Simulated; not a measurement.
# Ca32TeF63: results and run times by method

The system is a supercell of composition Ca32TeF63. A run at the HSE06 level (96 atoms, 1×1×1 shifted k mesh) took 66 s, on one NVIDIA GB200 GPU and 8 threads of an Arm Neoverse V2.

Cell: 96 atoms, edges of 10.843 Å, angles of 90°, 13.28 Å³ per atom. Single points with forces, populations and analysis of states, run with an electronic-structure code. Settings: a 1×1×1 shifted k mesh; spin-polarised; symmetry off. Hardware for each run: one NVIDIA GB200 GPU and 8 threads of an Arm Neoverse V2.
- r²SCAN (plane waves to 500 eV with PAW): 7.9 s; gap 1.02 eV, largest force 0.173 eV/Å, net moment 1.00 μB
- HSE06 (plane waves to 420 eV with PAW): 66 s; gap 1.77 eV, largest force 0.115 eV/Å, net moment 1.00 μB

No cost ratio is given, since the runs differ in settings.

The HSE06 run was launched with `dft run in.yaml --threads 8 --pin off --max-ram 118750MiB --runs-dir r --events-out ev --progress --plain --backend cuda --devices 0, --max-vram 170GiB`.

Times are wall-clock times, each measured once on a host shared with other jobs, which makes it rough. Other jobs may have used the GPU too. The program was a development build of December 2026, and later builds may differ in speed. With spin, its times can include a search for a lower state. Gaps lie between the cell's highest filled and lowest empty level on the k mesh. Results belong to these settings; their convergence is not shown here.
